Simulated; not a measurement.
# Co2Pt at 7 levels of theory: results, times and hardware

Co2Pt has 3 atoms, and is taken here as neutral and with spin multiplicity 5, which need not be its ground state. A run at the RPA@PBE/def2-TZVP level (130 basis functions) finished in 13 s, on 4 threads of an Arm Neoverse V1, building on an earlier run. Every run below took under five minutes.

Neighbour distances: Co–Pt 2.36 Å, Co–Co 2.22 Å. Single points, computed with an electronic-structure code. Settings: def2-TZVP (130 functions); unrestricted; no search from other starts; core potential; started from an earlier run. Hardware for each run: 4 threads of an Arm Neoverse V1.

| Method | Energy (hartree) | Correlation energy (hartree) | Wall time | Notes |
| --- | --- | --- | --- | --- |
| PBE-D4 | −2884.50289 | – | 13 s |  |
| r²SCAN-D4 | −2884.91746 | – | 2.5 min |  |
| CAM-B3LYP-D4 | −2884.97284 | – | 31 s |  |
| HSE06-D4 | −2884.39014 | – | 17 s |  |
| PBE0-D4 | −2884.40011 | – | 29 s |  |
| B2PLYP | −2884.24058 | – | 34 s | 10 frozen orbitals |
| RPA@PBE | −2883.04125 | −2.30381 | 13 s | 10 frozen orbitals |

No ratio to PBE-D4 is drawn for the higher levels, because of a start from an earlier run. ⟨S²⟩ of the unrestricted determinant reaches 6.90, against 6.00 for a pure spin state.

The RPA@PBE run was launched with `dft run in.yaml --threads 4 --pin off --events-out ev --progress --plain --max-ram 3916MiB`.

Times are wall-clock times, each measured once on a shared host, where other jobs can slow it. The times of the program are those of a development build of December 2026. Results belong to these settings; their convergence is not shown here.
